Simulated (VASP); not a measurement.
# TiP2O7: results and run times by method

The system is a periodic cell of composition TiP2O7. A run at the r²SCAN level (40 atoms, 3×3×3 k mesh) needed 3.2 min in VASP, on one NVIDIA H100 GPU and 1 MPI rank on an AMD EPYC 7R13 (Zen 3).

Cell: 40 atoms, space group Pa-3, edges of 8.133 Å, angles of 90°, 13.45 Å³ per atom. Single points with forces, stress and field gradients, run with VASP 6.6.1. Settings: a 3×3×3 k mesh; no spin polarisation.
- PBE (plane waves to 520 eV with PAW (O, P, Ti_sv)): 10 min with 1 MPI rank on an Intel Xeon Platinum 8559C (Emerald Rapids); gap 2.91 eV, pressure 5.6 GPa, largest force 0.591 eV/Å
- r²SCAN (plane waves to 580 eV with PAW (O, P, Ti_sv)): 3.2 min on one NVIDIA H100 GPU and 1 MPI rank on an AMD EPYC 7R13 (Zen 3); gap 3.33 eV, pressure 0.1 GPa, largest force 0.029 eV/Å

No ratio is drawn from the two times, since the runs differ in hardware and settings. The time of r²SCAN includes a first step with PBE, which took 50 s. A busy host probably lengthened the run of r²SCAN.

Each step of the r²SCAN run was launched with `mpirun -np 1 vasp_std > vasp.out`.

Times are wall-clock times, each measured once on a host shared with other jobs, which makes it rough. Other jobs may have used the GPU too. Gaps are read on the k mesh, which can miss the band edges. Results belong to these settings; their convergence is not shown here.
